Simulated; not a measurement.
# What LDA and CCSD(T) cost for C3H11BOS

C3H11BOS has 17 atoms, and is taken here as neutral and with spin multiplicity 1. A run at the CCSD(T)/def2-SVP level (143 basis functions) took 26 s, on 4 threads of an Arm Neoverse V2.

Neighbour distances include: C–O 1.41 Å, B–O 1.36 Å, B–C 1.57 Å, S–H 1.34 Å. No bond of normal length joins C3H9BO and H2S, which come within 2.38 Å. Single points, computed with an electronic-structure code. Each one ran with 4 threads of an Arm Neoverse V2.

| Method | Basis | Energy (hartree) | Correlation energy (hartree) | HOMO–LUMO gap (eV) | Dipole (D) | Wall time | Notes |
| --- | --- | --- | --- | --- | --- | --- | --- |
| LDA | def2-TZVPP (351 functions) | −615.99425 | – | 5.42 | – | 2.4 s |  |
| revPBE-D4 | def2-TZVPP (351 functions) | −619.24854 | – | 5.61 | – | 4.0 s |  |
| B97M-V | def2-TZVPP (351 functions) | −619.25379 | – | 6.24 | – | 17 s |  |
| r²SCAN-D4 | def2-TZVPP (351 functions) | −619.20254 | – | 6.25 | 1.29 | 9.0 s | also forces |
| BHLYP-D4 | def2-TZVPP (351 functions) | −619.24417 | – | 9.63 | – | 7.0 s |  |
| HSE06-D4 | def2-TZVPP (351 functions) | −618.93859 | – | 7.01 | – | 6.5 s |  |
| PBE0-D4 | def2-TZVPP (351 functions) | −618.96012 | – | 7.79 | – | 6.5 s |  |
| B2PLYP | def2-TZVPP (351 functions) | −619.03763 | – | – | – | 12 s | 10 frozen orbitals |
| MP2 | def2-TZVPP (351 functions) | −618.30969 | −1.06589 | – | – | 8.5 s | 10 frozen orbitals |
| RPA@PBE | def2-TZVPP (351 functions) | −618.98259 | −1.80252 | – | – | 12 s | 10 frozen orbitals |
| CCSD(T) | def2-SVP (143 functions) | −617.81440 | −0.95595 | – | – | 26 s | 10 frozen orbitals |

At the same numerical settings on the same kind of machine, B2PLYP/def2-TZVPP took about 5.1 times as long as LDA/def2-TZVPP, MP2/def2-TZVPP about 3.6 times and RPA@PBE/def2-TZVPP about 5.1 times. No ratio to LDA/def2-TZVPP is drawn for r²SCAN-D4/def2-TZVPP or CCSD(T)/def2-SVP, since the runs differ in settings.

The CCSD(T)/def2-SVP run was launched with `dft run in.yaml --threads 4 --pin off --events-out ev --progress --plain --max-ram 11315MiB`.

Times are wall-clock times, each measured once on a host shared with other jobs, which makes it rough. The program was a development build of December 2026, and later builds may differ in speed. Unless noted, its times include a search for a lower state from other starts. The results hold for the settings shown, and need not be converged.
